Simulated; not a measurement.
# CH7MoN3 at 4 levels of theory: results, times and hardware

CH7MoN3 (SMILES [CH3][Mo](=[NH])(=[NH])[NH2]) has 12 atoms, and is taken here as neutral and with spin multiplicity 3, which need not be its ground state. A run at the CCSD(T)/def2-SVP level (122 basis functions) needed 3.4 min, on 2 threads of an Arm Neoverse V1. Every run below took under five minutes.

Neighbour distances: Mo–N 1.77 to 1.94 Å, Mo–C 2.12 Å, N–H 1.02 Å, C–H 1.10 Å. Single points, computed with an electronic-structure code. Settings: unrestricted; core potential. Each run used 2 threads of an Arm Neoverse V1.
- MP2 (def2-TZVPP, 278 functions; 4 frozen orbitals): 73 s; energy −274.17364 hartree, correlation energy −1.32485 hartree
- CCSD(T) (def2-SVP, 122 functions; 4 frozen orbitals): 3.4 min; energy −273.66078 hartree, correlation energy −1.08824 hartree

No ratio is drawn from the two times, since the runs differ in settings. ⟨S²⟩ of the unrestricted determinant reaches 2.25, against 2.00 for a pure spin state.

Another geometry was used too. Neighbour distances: Mo–N 1.73 to 1.94 Å, Mo–C 2.12 Å, N–H 1.01 Å, C–H 1.09 Å. Single point with forces, computed with an electronic-structure code. Settings: def2-TZVP (206 functions); unrestricted; core potential. ωB97X took 38 s on 4 threads of an Arm Neoverse V2. Result: energy −274.70088 hartree, dipole 3.03 D.

Another geometry was used too. Neighbour distances: Mo–N 1.77 to 1.98 Å, Mo–C 2.20 Å, N–H 1.02 Å, C–H 1.10 Å. Single point, run with an electronic-structure code. Settings: def2-SVP (122 functions); unrestricted; no search from other starts; core potential. r²SCAN-D4 took 6.9 s on 2 threads of an Arm Neoverse V1. Result: energy −274.49928 hartree.

The CCSD(T)/def2-SVP run was launched with `dft run input.yaml --threads 2 --pin off --max-ram 5220MiB --events-out events.jsonl --progress --plain --runs-dir runs`.

Each time is the wall time of a single run on a host shared with other jobs, which makes it rough. The program was a development build of December 2026, and later builds may differ in speed. Unless noted, its times include a search for a lower state from other starts. The results hold for the settings shown, and need not be converged.
